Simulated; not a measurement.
# C2BFLi at 2 levels of theory: results, times and hardware

C2BFLi (SMILES [B]=C=[C+][Li-][F]) has 5 atoms, and is taken here as neutral and with spin multiplicity 2. A run at the r²SCAN-D4/def2-SVP level (65 basis functions) took 4.2 s, on 1 thread of an Arm Neoverse V1. Every run below took under ten seconds.

Neighbour distances: C–C 1.25 Å, Li–F 1.57 Å, B–C 1.40 Å, Li–C 2.07 Å. Single points, run with an electronic-structure code. Settings: unrestricted. Hardware for each run: 1 thread of an Arm Neoverse V1.

| Method | Basis | Energy (hartree) | Wall time | Notes |
| --- | --- | --- | --- | --- |
| r²SCAN-D4 | def2-SVP (65 functions) | −207.97067 | 4.2 s | no search from other starts |
| HF | STO-3G (25 functions) | −204.32597 | 1.0 s |  |

No ratio is drawn from the two times, since the runs differ in settings. ⟨S²⟩ of the unrestricted determinant reaches 1.16, against 0.75 for a pure spin state.

The r²SCAN-D4/def2-SVP run was launched with `dft run input.yaml --threads 1 --pin off --max-ram 2610MiB --events-out events.jsonl --progress --plain --runs-dir runs`.

Times are wall-clock times, each measured once on a host shared with other jobs, which makes it rough. The times of the program are those of a development build of December 2026. Unless noted, its times include a search for a lower state from other starts. Results belong to these settings; their convergence is not shown here.
